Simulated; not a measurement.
# CH4N: results and run times by method

CH4N has 6 atoms, and is taken here as neutral and with spin multiplicity 4, which need not be its ground state. A run at the CCSDT(Q)/cc-pVDZ level (48 basis functions) took 52 s, on 1 thread of an Intel Xeon Platinum 8259CL (Cascade Lake). Every run below took under a minute.

Neighbour distances: N–H 1.20 Å, C–H 1.09 Å. No bond of normal length joins CH3 and NH, which come within 1.50 Å. The geometry need not be a minimum. Single points, run with an electronic-structure code. Each run used 1 thread of an Intel Xeon Platinum 8259CL (Cascade Lake).

| Method | Basis | Energy (hartree) | Correlation energy (hartree) | Dipole (D) | Wall time | Notes |
| --- | --- | --- | --- | --- | --- | --- |
| BLYP | cc-pVDZ (48 functions) | −95.01323 | – | – | 1.1 s | unrestricted |
| PBE | cc-pVDZ (48 functions) | −94.92749 | – | – | 1.1 s | unrestricted |
| r²SCAN | cc-pVDZ (48 functions) | −95.00853 | – | 1.24 | 2.0 s | unrestricted; also forces |
| HF | cc-pVDZ (48 functions) | −94.50838 | – | – | 0.39 s | unrestricted |
| B3LYP | cc-pVDZ (48 functions) | −95.06249 | – | – | 1.3 s | unrestricted |
| PBE0 | cc-pVDZ (48 functions) | −94.94413 | – | 1.30 | 1.6 s | unrestricted; also forces |
| ωB97M-V | cc-pVDZ (48 functions) | −94.99643 | – | 1.25 | 5.5 s | unrestricted; also forces |
| B2PLYP | cc-pVDZ (48 functions) | −94.95272 | – | – | 1.6 s | 2 frozen orbitals; unrestricted |
| MP2 | def2-mTZVP (50 functions) | −94.76069 | −0.25639 | – | 0.87 s | 2 frozen orbitals; restricted open-shell; also forces |
| RPA@PBE | cc-pVDZ (48 functions) | −94.95556 | −0.46647 | – | 1.5 s | 2 frozen orbitals; unrestricted |
| SC-NEVPT2(5,5) | cc-pVDZ (48 functions) | −94.75752 | – | – | 0.72 s | frozen core; restricted open-shell |
| CCSD(T) | cc-pVDZ (48 functions) | −94.80204 | −0.29365 | – | 6.5 s | 2 frozen orbitals; unrestricted; also forces |
| CCSDT(Q) | cc-pVDZ (48 functions) | −94.80332 | −0.29494 | – | 52 s | 2 frozen orbitals; unrestricted |

No ratio to PBE/cc-pVDZ is drawn for the higher levels, because of different settings or searches for a lower state. CCSDT(Q)/cc-pVDZ lies 1.28 millihartree below CCSD(T)/cc-pVDZ.

The CCSDT(Q)/cc-pVDZ run was launched with `dft run in.yaml --threads 1 --pin off --events-out ev --progress --plain --max-ram 2393MiB`.

Each time is the wall time of a single run on a host shared with other jobs, which makes it rough. The times of the program are those of a development build of December 2026. Unless noted, its times include a search for a lower state from other starts. The results hold for the settings shown, and need not be converged.
